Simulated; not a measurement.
# TiSiH2 at 13 levels of theory: results, times and hardware

TiSiH2 has 4 atoms, and is taken here with a charge of +1 and with spin multiplicity 4, which need not be its ground state. A run at the CCSDT(Q)/def2-SVP level (59 basis functions) needed 2.3 min, on 1 thread of an Arm Neoverse V1. Every run below took under five minutes.

Neighbour distances: Ti–Si 2.49 Å, Ti–H 1.74 Å. Single points, run with an electronic-structure code. Each run used 1 thread of an Arm Neoverse V1.

| Method | Basis | Energy (hartree) | Correlation energy (hartree) | Wall time | Notes |
| --- | --- | --- | --- | --- | --- |
| PBE | def2-SVP (59 functions) | −1139.12311 | – | 28 s | unrestricted |
| r²SCAN | def2-SVP (59 functions) | −1139.43514 | – | 63 s | unrestricted; also forces |
| HF | def2-SVP (59 functions) | −1137.90785 | – | 12 s | unrestricted |
| B3LYP | def2-SVP (59 functions) | −1139.52485 | – | 16 s | unrestricted |
| r²SCAN0 | def2-SVP (59 functions) | −1139.37767 | – | 39 s | unrestricted |
| ωB97X-V | def2-SVP (59 functions) | −1139.29809 | – | 26 s | unrestricted |
| B2PLYP | def2-SVP (59 functions) | −1139.09046 | – | 9.0 s | 14 frozen orbitals; unrestricted |
| MP2 | 6-31G* (59 functions) | −1138.31093 | −0.28005 | 12 s | 10 frozen orbitals; unrestricted |
| RPA@PBE | def2-SVP (59 functions) | −1138.19927 | −0.38199 | 31 s | 14 frozen orbitals; unrestricted |
| SC-NEVPT2(9,11) | def2-SVP (59 functions) | −1138.05886 | – | 2.9 min | frozen core; restricted open-shell |
| CCSD(T) | def2-SVP (59 functions) | −1138.08318 | −0.18342 | 50 s | 14 frozen orbitals; restricted open-shell; also forces |
| CCSDT | 6-31G (46 functions) | −1138.14061 | −0.12196 | 2.4 min | 14 frozen orbitals; unrestricted; also forces |
| CCSDT(Q) | def2-SVP (59 functions) | −1138.08953 | −0.18168 | 2.3 min | 14 frozen orbitals; unrestricted |

No ratio to PBE/def2-SVP is drawn for the higher levels, because of different settings or searches for a lower state. ⟨S²⟩ of the unrestricted determinant reaches 3.94, against 3.75 for a pure spin state. The T1 diagnostic reaches 0.099, so coupled cluster is less dependable here than usual.

The CCSDT(Q)/def2-SVP run was launched with `dft run in.yaml --threads 1 --pin off --events-out ev --progress --plain --max-ram 2393MiB`.

Each time is the wall time of a single run on a shared host, where other jobs can slow it. The times of the program are those of a development build of December 2026. Unless noted, its times include a search for a lower state from other starts. The results hold for the settings shown, and need not be converged.
